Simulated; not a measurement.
# What r²SCAN and CCSD(T) cost for C3H10BN3

C3H10BN3 (SMILES NC1CNBNC1) has 17 atoms, and is taken here as neutral and with spin multiplicity 1. A run at the CCSD(T)/def2-SVP level (148 basis functions) took 31 s, on 4 threads of an Arm Neoverse V2. Every run below took under a minute.

Neighbour distances include: C–N 1.45 to 1.46 Å, C–C 1.53 to 1.54 Å, B–N 1.42 Å, N–H 1.01 to 1.02 Å. Single points, run with an electronic-structure code. Hardware for each run: 4 threads of an Arm Neoverse V2.

| Method | Basis | Energy (hartree) | Correlation energy (hartree) | Wall time | Notes |
| --- | --- | --- | --- | --- | --- |
| MP2 | def2-TZVPP (357 functions) | −308.89082 | −1.24250 | 8.4 s | 7 frozen orbitals |
| CCSD(T) | def2-SVP (148 functions) | −308.41429 | −1.10937 | 31 s | 7 frozen orbitals |

No ratio is drawn from the two times, since the runs differ in settings.

Another geometry was used too. Neighbour distances include: C–N 1.45 Å, C–C 1.53 to 1.54 Å, B–N 1.40 Å, N–H 1.00 to 1.02 Å. Single point, run with an electronic-structure code. Settings: def2-SVP (148 functions); no search from other starts. r²SCAN-D4 took 1.8 s on 4 threads of an Arm Neoverse V2. Result: energy −309.10816 hartree.

The CCSD(T)/def2-SVP run was launched with `dft run input.yaml --threads 4 --pin off --max-ram 7830MiB --events-out events.jsonl --progress --plain --runs-dir runs`.

Each time is the wall time of a single run on a shared host, where other jobs can slow it. The program was a development build of December 2026, and later builds may differ in speed. Unless noted, its times include a search for a lower state from other starts. Results belong to these settings; their convergence is not shown here.
